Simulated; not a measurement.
# How long does PBE0 take for SiHClF3?

SiHClF3 has 6 atoms, and is taken here as neutral and with spin multiplicity 2. A geometry optimisation at the PBE0/def2-SVP level (83 basis functions) took 90 s, on 2 threads of an Arm Neoverse V1.

Neighbour distances at the start: Si–F 1.60 to 1.62 Å, Cl–H 1.31 Å. No bond of normal length joins HCl and SiF3, which come within 1.91 Å. Geometry optimisation, run with an electronic-structure code. Settings: def2-SVP (83 functions); unrestricted. CAM-B3LYP-D4 took 26 s on 4 threads of an Arm Neoverse N1. Result: energy −1049.42702 hartree, dipole 2.39 D.

Neighbour distances at the start: Si–F 1.61 Å, Cl–H 1.33 Å. No bond of normal length joins SiF3 and HCl, which come within 3.33 Å. Geometry optimisation, computed with an electronic-structure code. Settings: def2-SVP (83 functions); unrestricted. PBE0 took 90 s on 2 threads of an Arm Neoverse V1. Result: energy −1048.91530 hartree, dipole 1.22 D.

The PBE0 run was launched with `dft run input.yaml --threads 2 --pin off --max-ram 3072MiB --backend cpu --events-out ev --progress --plain --runs-dir out`.

Each time is the wall time of a single run on a shared host, where other jobs can slow it. The times of the program are those of a development build of December 2026. Unless noted, its times include a search for a lower state from other starts. The results hold for the settings shown, and need not be converged.
